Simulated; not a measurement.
# What HF and r²SCAN cost for CO2S

CO2S (SMILES [O-]S1=[C]O1) has 4 atoms, and is taken here with a charge of −1 and with spin multiplicity 2. A run at the r²SCAN-D4/def2-SVPD level (93 basis functions) needed 3.6 s, on 2 threads of an Intel Xeon at 2.5 GHz (Skylake/Cascade Lake). Every run below took under ten seconds.

Neighbour distances: S–O 1.50 to 1.68 Å, C–S 1.76 Å, C–O 1.46 Å. Single points, run with an electronic-structure code. Settings: unrestricted. Each run used 2 threads of an Intel Xeon at 2.5 GHz (Skylake/Cascade Lake).

| Method | Basis | Energy (hartree) | Wall time | Notes |
| --- | --- | --- | --- | --- |
| r²SCAN-D4 | def2-SVPD (93 functions) | −586.25268 | 3.6 s | no search from other starts |
| HF | STO-3G (24 functions) | −577.83829 | 0.57 s |  |

No ratio is drawn from the two times, since the runs differ in settings.

The r²SCAN-D4/def2-SVPD run was launched with `dft run input.yaml --threads 2 --pin off --max-ram 4350MiB --events-out events.jsonl --progress --plain --runs-dir runs`.

Each time is the wall time of a single run on a shared host, where other jobs can slow it. The times of the program are those of a development build of December 2026. Unless noted, its times include a search for a lower state from other starts. The results hold for the settings shown, and need not be converged.
